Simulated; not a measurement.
# Timings for Zn2O: PBE, CCSD(T) and more

Zn2O has 3 atoms, and is taken here as neutral and with spin multiplicity 1. A run at the CCSD(T)/def2-TZVPP level (159 basis functions) took 29 s, on 4 threads of an Arm Neoverse V1, building on an earlier run. Every run below took under a minute.

Neighbour distances: Zn–Zn 2.45 Å, Zn–O 1.70 Å. Single points, computed with an electronic-structure code. Settings: no search from other starts; started from an earlier run. Each one ran with 4 threads of an Arm Neoverse V1.
- LDA (def2-TZVP, 127 functions): 0.60 s; energy −3627.66578 hartree, HOMO–LUMO gap 0.55 eV
- PBE-D4 (def2-TZVP, 127 functions; also forces): 1.2 s; energy −3633.37568 hartree, HOMO–LUMO gap 0.58 eV, dipole 8.54 D
- r²SCAN-D4 (def2-TZVP, 127 functions): 2.4 s; energy −3633.90116 hartree, HOMO–LUMO gap 0.78 eV
- LC-ωPBE (def2-TZVP, 127 functions): 1.4 s; energy −3633.42433 hartree, HOMO–LUMO gap 6.34 eV
- PBE0-D4 (def2-TZVP, 127 functions): 2.0 s; energy −3633.38105 hartree, HOMO–LUMO gap 2.30 eV
- CCSD(T) (def2-TZVPP, 159 functions; 19 frozen orbitals): 29 s; energy −3631.58849 hartree, correlation energy −1.22123 hartree

No ratio to PBE-D4/def2-TZVP is drawn for the higher levels, since the runs differ in settings.

The CCSD(T)/def2-TZVPP run was launched with `dft run in.yaml --threads 4 --pin off --events-out ev --progress --plain --max-ram 3916MiB`.

Each time is the wall time of a single run on a shared host, where other jobs can slow it. The times of the program are those of a development build of December 2026. Results belong to these settings; their convergence is not shown here.
